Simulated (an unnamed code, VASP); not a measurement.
# YPb2SbO6: results and run times by method

The system is a crystal of composition YPb2SbO6. A run at the HSE06 level (20 atoms, 2×2×2 k mesh) took 4.3 min in VASP, on one NVIDIA H100 GPU and 1 MPI rank on an Intel Xeon Platinum 8481C (Sapphire Rapids).

Cell: 20 atoms, space group C2/c, edges of 5.892, 5.892 and 10.188 Å, angles of 106.1°, 106.1° and 59.6°, 14.46 Å³ per atom. Single points with forces and stress, computed with VASP 6.6.1. Settings: plane waves to 520 eV with PAW (O, Pb_d, Sb, Y_sv); no spin polarisation. Each run used one NVIDIA H100 GPU and 1 MPI rank on an Intel Xeon Platinum 8481C (Sapphire Rapids).

| Method | k mesh | Gap (eV) | Pressure (GPa) | Largest force (eV/Å) | Wall time | Notes |
| --- | --- | --- | --- | --- | --- | --- |
| r²SCAN | 4×4×2 | 3.30 | 0.2 | 0.051 | 1.9 min |  |
| HSE06 | 2×2×2 | 3.96 | −1.0 | 0.146 | 4.3 min | PRECFOCK = Fast |
| PBE0 | 2×2×2 | 4.69 | −1.2 | 0.150 | 3.6 min | PRECFOCK = Fast |

No ratio to r²SCAN is drawn for HSE06 or PBE0, since the runs differ in settings. The times of r²SCAN, HSE06 and PBE0 include a first step with PBE, which took 36 s, 28 s and 29 s.

Starting cell: 20 atoms, space group C2/c, edges of 5.875, 5.875 and 10.166 Å, angles of 106.1°, 106.1° and 59.6°, 14.33 Å³ per atom. Relaxation of cell and atoms, run with the unnamed code. Settings: plane waves to 500 eV with PAW (an earlier set); a 4×4×2 k mesh; no spin polarisation; r²SCAN. Result: relaxed volume 14.46 Å³/atom, gap 3.31 eV.

Each step of the HSE06 run was launched with `mpirun -np 1 vasp_std > vasp.out`.

Times are wall-clock times, each measured once on a shared host, where other jobs can slow it. The unnamed code was a development build of December 2026. Gaps are read on the k mesh, which can miss the band edges. Results belong to these settings; their convergence is not shown here.
